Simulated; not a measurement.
# The cost of calculations on C4H6O2S2

C4H6O2S2 (SMILES CS(=O)C1CC(=S)O1) has 14 atoms, and is taken here as neutral and with spin multiplicity 1. A run at the r²SCAN-D4/def2-SVP level (150 basis functions) took 2.7 s, on 4 threads of an Arm Neoverse V1. Every run below took under ten seconds.

Neighbour distances include: S–O 1.46 Å, C–S 1.60 to 1.89 Å, C–O 1.36 to 1.43 Å, C–C 1.51 to 1.53 Å. Single points, run with an electronic-structure code. Each run used 4 threads of an Arm Neoverse V1.

| Method | Basis | Energy (hartree) | Wall time | Notes |
| --- | --- | --- | --- | --- |
| r²SCAN-D4 | def2-SVP (150 functions) | −1102.07880 | 2.7 s | no search from other starts |
| HF | STO-3G (54 functions) | −1086.93552 | 0.28 s |  |

No ratio is drawn from the two times, since the runs differ in settings.

The r²SCAN-D4/def2-SVP run was launched with `dft run input.yaml --threads 4 --pin off --max-ram 7830MiB --events-out events.jsonl --progress --plain --runs-dir runs`.

Times are wall-clock times, each measured once on a host shared with other jobs, which makes it rough. The times of the program are those of a development build of December 2026. Unless noted, its times include a search for a lower state from other starts. Results belong to these settings; their convergence is not shown here.
